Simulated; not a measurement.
# Timings for C3H8OS: PBE, CCSD(T) and more

C3H8OS (SMILES CCC(O)S) has 13 atoms, and is taken here as neutral and with spin multiplicity 1. A run at the CCSD(T)/def2-TZVPP level (278 basis functions) needed 3.5 min, on 4 threads of an Arm Neoverse V2. Every run below took under five minutes.

Neighbour distances include: C–S 1.83 Å, C–O 1.40 Å, C–C 1.52 Å, S–H 1.34 Å. Single points, run with an electronic-structure code. Hardware for each run: 4 threads of an Arm Neoverse V2.

| Method | Basis | Energy (hartree) | Correlation energy (hartree) | HOMO–LUMO gap (eV) | Dipole (D) | Wall time | Notes |
| --- | --- | --- | --- | --- | --- | --- | --- |
| PBE-D4 | def2-TZVPP (278 functions) | −592.22898 | – | 5.14 | 1.49 | 2.8 s | also forces |
| r²SCAN-D4 | def2-TZVPP (278 functions) | −592.50153 | – | 5.80 | 1.55 | 5.5 s | also forces |
| PBE0-D4 | def2-TZVPP (278 functions) | −592.28148 | – | 7.35 | – | 3.2 s |  |
| ωB97M-V | def2-TZVPP (278 functions) | −592.52408 | – | 11.32 | 1.53 | 12 s | also forces |
| ωB97X-V | def2-TZVPP (278 functions) | −592.52103 | – | 11.80 | – | 8.5 s |  |
| B2PLYP | def2-TZVPP (278 functions) | −592.34665 | – | – | – | 6.0 s | 9 frozen orbitals |
| MP2 | def2-QZVPP (538 functions) | −591.77568 | −1.01561 | – | – | 28 s | 9 frozen orbitals |
| CCSD(T) | def2-TZVPP (278 functions) | −591.77703 | −1.03754 | – | – | 3.5 min | 9 frozen orbitals |

At the same numerical settings on the same kind of machine, r²SCAN-D4/def2-TZVPP took about 2.0 times as long as PBE-D4/def2-TZVPP, and ωB97M-V/def2-TZVPP about 4.4 times. No ratio to PBE-D4/def2-TZVPP is drawn for the other higher levels, since the runs differ in settings.

The CCSD(T)/def2-TZVPP run was launched with `dft run in.yaml --threads 4 --pin off --events-out ev --progress --plain --max-ram 10444MiB`.

Each time is the wall time of a single run on a host shared with other jobs, which makes it rough. The times of the program are those of a development build of December 2026. Unless noted, its times include a search for a lower state from other starts. Results belong to these settings; their convergence is not shown here.
